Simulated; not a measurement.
# BSnGeH2F at 2 levels of theory: results, times and hardware

BSnGeH2F (SMILES [BH2][Sn]#[Ge][F]) has 6 atoms, and is taken here as neutral and with spin multiplicity 3, which need not be its ground state. A run at the r²SCAN-D4/def2-SVP level (96 basis functions) took 16 s, on 1 thread of an AMD EPYC (Zen 3).

Neighbour distances: Sn–Ge 2.67 Å, B–Sn 2.26 Å, Ge–F 1.82 Å, B–H 1.17 to 1.18 Å. Single points, computed with an electronic-structure code. Settings: unrestricted. Each run used 1 thread of an AMD EPYC (Zen 3).

| Method | Basis | Energy (hartree) | Wall time | Notes |
| --- | --- | --- | --- | --- |
| r²SCAN-D4 | def2-SVP (96 functions) | −2416.81019 | 16 s | no search from other starts; core potential |
| HF | STO-3G (57 functions) | −8138.52866 | 29 s |  |

No ratio is drawn from the two times, since the runs differ in settings.

The r²SCAN-D4/def2-SVP run was launched with `dft run input.yaml --threads 1 --pin off --max-ram 2610MiB --events-out events.jsonl --progress --plain --runs-dir runs`.

Each time is the wall time of a single run on a host shared with other jobs, which makes it rough. The program was a development build of December 2026, and later builds may differ in speed. Unless noted, its times include a search for a lower state from other starts. Results belong to these settings; their convergence is not shown here.
